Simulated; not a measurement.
What PBE and CCSD(T) cost for C3H8AlF

C3H8AlF has 13 atoms, and is taken here as neutral and with spin multiplicity 1. A run at the CCSD(T)/def2-TZVPP level (278 basis functions) finished in 4.8 min, on 4 threads of an Arm Neoverse V1. Every run below took under five minutes.

Neighbour distances include: Al–F 1.95 Å, Al–C 1.95 to 1.96 Å, C–F 1.57 Å, C–C 1.49 Å. Single points, run with an electronic-structure code. Each one ran with 4 threads of an Arm Neoverse V1.

Method     Basis                       Energy (hartree)  Correlation energy (hartree)  HOMO–LUMO gap (eV)  Dipole (D)  Wall time  Notes
PBE-D4     def2-TZVPP (278 functions)  −461.09583        –                             5.08                1.97        3.9 s      also forces
r²SCAN-D4  def2-TZVPP (278 functions)  −461.35313        –                             5.75                2.03        6.5 s      also forces
B3LYP-D4   def2-TZVPP (278 functions)  −461.54178        –                             6.93                2.03        6.5 s      also forces
PBE0-D4    def2-TZVPP (278 functions)  −461.13861        –                             7.37                –           4.0 s
ωB97X-V    def2-TZVPP (278 functions)  −461.38799        –                             11.72               –           11 s
B2PLYP     def2-TZVPP (278 functions)  −461.20749        –                             –                   –           7.5 s      9 frozen orbitals
MP2        def2-QZVPP (538 functions)  −460.64161        −0.92188                      –                   –           40 s       9 frozen orbitals
CCSD(T)    def2-TZVPP (278 functions)  −460.64165        −0.93957                      –                   –           4.8 min    9 frozen orbitals

With matching settings and hardware, r²SCAN-D4/def2-TZVPP took about 1.7 times as long as PBE-D4/def2-TZVPP, and B3LYP-D4/def2-TZVPP about 1.7 times. No ratio to PBE-D4/def2-TZVPP is drawn for the other higher levels, since the runs differ in settings.

The CCSD(T)/def2-TZVPP run was launched with:
    dft run in.yaml --threads 4 --pin off --events-out ev --progress --plain --max-ram 10444MiB

Times are wall-clock times, each measured once on a host shared with other jobs, which makes it rough. The program was a development build of December 2026, and later builds may differ in speed. Unless noted, its times include a search for a lower state from other starts. Results belong to these settings; their convergence is not shown here.
